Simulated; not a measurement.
# What PBE and CCSD(T) cost for C3H6O2Si

C3H6O2Si (SMILES C=C=C(O)[SiH2]O) has 12 atoms, and is taken here as neutral and with spin multiplicity 1. A run at the CCSD(T)/def2-TZVPP level (281 basis functions) finished in 71 s, on 4 threads of an Intel Xeon 6975P-C (Granite Rapids). Every run below took under five minutes.

Neighbour distances include: Si–O 1.65 Å, Si–C 1.87 Å, C–O 1.38 Å, C–C 1.30 to 1.31 Å. Single points, run with an electronic-structure code. Each run used 4 threads of an Intel Xeon 6975P-C (Granite Rapids).

| Method | Basis | Energy (hartree) | Correlation energy (hartree) | HOMO–LUMO gap (eV) | Dipole (D) | Wall time | Notes |
| --- | --- | --- | --- | --- | --- | --- | --- |
| PBE-D4 | def2-TZVPP (281 functions) | −557.51651 | – | 4.08 | 1.90 | 1.6 s | also forces |
| r²SCAN-D4 | def2-TZVPP (281 functions) | −557.80269 | – | 4.55 | 1.94 | 2.6 s | also forces |
| B3LYP-D4 | def2-TZVPP (281 functions) | −558.01391 | – | 5.82 | 1.93 | 2.9 s | also forces |
| PBE0-D4 | def2-TZVPP (281 functions) | −557.55015 | – | 6.27 | – | 1.9 s |  |
| ωB97X-V | def2-TZVPP (281 functions) | −557.83507 | – | 10.73 | – | 4.3 s |  |
| B2PLYP | def2-TZVPP (281 functions) | −557.64974 | – | – | – | 3.6 s | 10 frozen orbitals |
| MP2 | def2-QZVPP (535 functions) | −557.02660 | −1.14486 | – | – | 16 s | 10 frozen orbitals |
| CCSD(T) | def2-TZVPP (281 functions) | −557.00932 | −1.14899 | – | – | 71 s | 10 frozen orbitals |

With matching settings and hardware, r²SCAN-D4/def2-TZVPP took about 1.7 times as long as PBE-D4/def2-TZVPP, and B3LYP-D4/def2-TZVPP about 1.8 times. No ratio to PBE-D4/def2-TZVPP is drawn for the other higher levels, since the runs differ in settings.

The CCSD(T)/def2-TZVPP run was launched with `dft run in.yaml --threads 4 --pin off --events-out ev --progress --plain --max-ram 10444MiB`.

Each time is the wall time of a single run on a host shared with other jobs, which makes it rough. The program was a development build of December 2026, and later builds may differ in speed. Unless noted, its times include a search for a lower state from other starts. The results hold for the settings shown, and need not be converged.
